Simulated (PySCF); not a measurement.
# What ωB97X-D and PBE0 cost for Si2NHF6

Si2NHF6 has 10 atoms, and is taken here as neutral and with spin multiplicity 1. An NMR calculation at the PBE0/pcSseg-1 level (172 basis functions) finished in 75 s in PySCF, on 1 thread of an Intel Xeon at 2.5 GHz. Every run below took under five minutes.

Neighbour distances: Si–F 1.59 to 1.60 Å, Si–N 1.70 Å, N–H 1.02 Å. NMR calculations, run with PySCF 2.14.0 (with in-house routines). Settings: pcSseg-1 (172 functions); density fitting. Each one ran with 1 thread of an Intel Xeon at 2.5 GHz.
- PBE0 (also field gradients and fields on a grid): 75 s; mean H shielding 29.75 ppm, HOMO–LUMO gap 9.75 eV
- ωB97X-D: 65 s; mean H shielding 29.84 ppm, HOMO–LUMO gap 13.60 eV

No ratio is drawn from the two times, since the runs differ in settings.

Times are wall-clock times, each measured once on a host shared with other jobs, which makes it rough. The results hold for the settings shown, and need not be converged.
